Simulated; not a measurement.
# The cost of calculations on C2HAlO

C2HAlO (SMILES C#[C][Al+][O-]) has 5 atoms, and is taken here as neutral and with spin multiplicity 1. A run at the r²SCAN-D4/def2-SVP level (65 basis functions) took 1.6 s, on 1 thread of an Arm Neoverse V1. Every run below took under ten seconds.

Neighbour distances: Al–O 1.57 Å, Al–C 1.94 Å, C–C 1.21 Å, C–H 1.06 Å. Single points, run with an electronic-structure code. Each one ran with 1 thread of an Arm Neoverse V1.
- r²SCAN-D4 (def2-SVP, 65 functions; no search from other starts): 1.6 s; energy −394.08110 hartree
- HF (STO-3G, 25 functions): 0.12 s; energy −388.09341 hartree

No ratio is drawn from the two times, since the runs differ in settings.

The r²SCAN-D4/def2-SVP run was launched with `dft run input.yaml --threads 1 --pin off --max-ram 2610MiB --events-out events.jsonl --progress --plain --runs-dir runs`.

Each time is the wall time of a single run on a host shared with other jobs, which makes it rough. The times of the program are those of a development build of December 2026. Unless noted, its times include a search for a lower state from other starts. Results belong to these settings; their convergence is not shown here.
